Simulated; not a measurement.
# Timings for SiSbNH6S: r²SCAN, CCSD(T) and more

SiSbNH6S (SMILES N[SiH2][S][SbH2]) has 10 atoms, and is taken here as neutral and with spin multiplicity 1. A run at the CCSD(T)/def2-SVP level (106 basis functions) finished in 35 s, on 2 threads of an AMD EPYC (Zen 3). Every run below took under a minute.

Neighbour distances include: Sb–S 2.46 Å, Si–S 2.17 Å, Si–N 1.72 Å, Sb–H 1.73 Å. Single points, run with an electronic-structure code. Settings: core potential. Each one ran with 2 threads of an AMD EPYC (Zen 3).

| Method | Basis | Energy (hartree) | Correlation energy (hartree) | HOMO–LUMO gap (eV) | Dipole (D) | Wall time | Notes |
| --- | --- | --- | --- | --- | --- | --- | --- |
| PBE0 | def2-TZVPD (236 functions) | −986.09131 | – | 5.75 | 0.09 | 40 s | also forces |
| MP2 | def2-TZVPP (249 functions) | −984.65530 | −0.87195 | – | – | 26 s | 15 frozen orbitals |
| CCSD(T) | def2-SVP (106 functions) | −984.05263 | −0.59536 | – | – | 35 s | 15 frozen orbitals |

No ratio to PBE0/def2-TZVPD is drawn for MP2/def2-TZVPP or CCSD(T)/def2-SVP, since the runs differ in settings.

Another geometry was used too. Neighbour distances include: Sb–S 2.40 Å, Si–S 2.15 Å, Si–N 1.71 Å, Sb–H 1.71 to 1.72 Å. Single point, computed with an electronic-structure code. Settings: def2-SVP (106 functions); no search from other starts; core potential. r²SCAN-D4 took 6.3 s on 2 threads of an AMD EPYC (Zen 3). Result: energy −986.09200 hartree.

The CCSD(T)/def2-SVP run was launched with `dft run input.yaml --threads 2 --pin off --max-ram 4350MiB --events-out events.jsonl --progress --plain --runs-dir runs`.

Each time is the wall time of a single run on a shared host, where other jobs can slow it. The program was a development build of December 2026, and later builds may differ in speed. Unless noted, its times include a search for a lower state from other starts. Results belong to these settings; their convergence is not shown here.
